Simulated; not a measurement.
# The cost of calculations on EuBr3

The system is a crystal of composition EuBr3. A run at the r²SCAN level (8 atoms, 8×8×4 k mesh) needed 2.0 min, on 2 threads of an Intel Xeon 6975P-C (Granite Rapids). Every run below took under five minutes.

Cell: 8 atoms, space group Cmcm, edges of 7.015, 7.015 and 9.125 Å, angles of 90°, 90° and 145.9°, 31.50 Å³ per atom. Single points with forces, stress and populations, computed with an electronic-structure code. Settings: spin-polarised.

| Method | Basis | k mesh | Gap (eV) | Pressure (GPa) | Largest force (eV/Å) | Net moment (μB) | Wall time | Hardware | Notes |
| --- | --- | --- | --- | --- | --- | --- | --- | --- | --- |
| PBE | PAW, 420 eV | 4×4×2 | none | 0.3 | 0.056 | 12.13 | 61 s | 1 thread, Intel Xeon at 2.7 GHz |  |
| r²SCAN | PAW (an earlier set), 500 eV | 8×8×4 | none | −0.3 | 0.063 | 12.10 | 2.0 min | 2 threads, Intel Xeon 6975P-C (Granite Rapids) | also field gradients |

No cost ratio is given, since the runs differ in hardware and settings.

The r²SCAN run was launched with `dft run input.yaml --threads 2 --pin off --max-ram 5120MiB --backend cpu --events-out ev --progress --plain --runs-dir out`.

Times are wall-clock times, each measured once on a shared host, where other jobs can slow it. The times of the program are those of a development build of December 2026. With spin, its times can include a search for a lower state. Some runs may not have reached the lowest state. Results belong to these settings; their convergence is not shown here.
